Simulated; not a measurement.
# CaGa63O95 at 3 levels of theory: results, times and hardware

The system is a supercell of composition CaGa63O95 with a charge of +1 per cell. A run at the HSE06 level (159 atoms, 1×1×1 k mesh) needed 32 s, on one NVIDIA H100 GPU and 4 threads of an AMD EPYC 7R13 (Zen 3), building on an earlier run. Every run below took under a minute.

Cell: 159 atoms, edges of 12.456, 12.333 and 11.754 Å, angles of 90°, 103.7° and 90°, 11.03 Å³ per atom. Single points with forces, run with an electronic-structure code. Settings: no spin polarisation. Each one ran with one NVIDIA H100 GPU and 4 threads of an AMD EPYC 7R13 (Zen 3).
- PBE (plane waves to 420 eV with PAW (an earlier set); 2×2×2 shifted mesh; started from an earlier run; also populations and analysis of states): 17 s; gap 2.53 eV, largest force 0.042 eV/Å
- r²SCAN (plane waves to 500 eV with PAW (an earlier set); 1×1×1 mesh): 4.1 s; gap 2.55 eV, largest force 0.345 eV/Å
- HSE06 (plane waves to 420 eV with PAW (an earlier set); 1×1×1 mesh; started from an earlier run; also populations and analysis of states): 32 s; gap 3.68 eV, largest force 0.442 eV/Å

No ratio to PBE is drawn for r²SCAN or HSE06, since the runs differ in settings.

Times are wall-clock times, each measured once on a shared host, where other jobs can slow it. Other jobs may have used the GPU too. The program was a development build of December 2026, and later builds may differ in speed. Gaps lie between the cell's highest filled and lowest empty level on the k mesh. Results belong to these settings; their convergence is not shown here.
